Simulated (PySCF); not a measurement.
# B3PbH12 at 4 levels of theory: results, times and hardware

B3PbH12 has 16 atoms, and is taken here with a charge of +1 and with spin multiplicity 1. A run at the CAM-B3LYP level (128 basis functions) took 12 s in PySCF, on 2 threads of an Arm Neoverse V1, building on an earlier run. Every run below took under a minute.

Neighbour distances: B–Pb 2.39 to 2.47 Å, Pb–H 2.07 to 2.09 Å, B–H 1.20 to 1.31 Å. No bond of normal length joins B3PbH10, H and H, which come within 0.83 Å. Single points with forces, computed with PySCF 2.14.0. Settings: Pb def2-SVP with ECP60, B def2-SVP, H def2-SVP (128 functions); density fitting; started from an earlier run. Each run used 2 threads of an Arm Neoverse V1.
- BLYP: 9.6 s; energy −274.02232 hartree, HOMO–LUMO gap 3.64 eV
- M06-L: 17 s; energy −274.27889 hartree, HOMO–LUMO gap 3.92 eV
- r²SCAN: 16 s; energy −274.16920 hartree, HOMO–LUMO gap 4.11 eV
- CAM-B3LYP: 12 s; energy −274.01901 hartree, HOMO–LUMO gap 7.72 eV

No ratio to BLYP is drawn for M06-L, r²SCAN or CAM-B3LYP, because of a start from an earlier run.

The CAM-B3LYP run was launched with `OMP_NUM_THREADS=2 python run.py`.

Times are wall-clock times, each measured once on a host shared with other jobs, which makes it rough. Results belong to these settings; their convergence is not shown here.
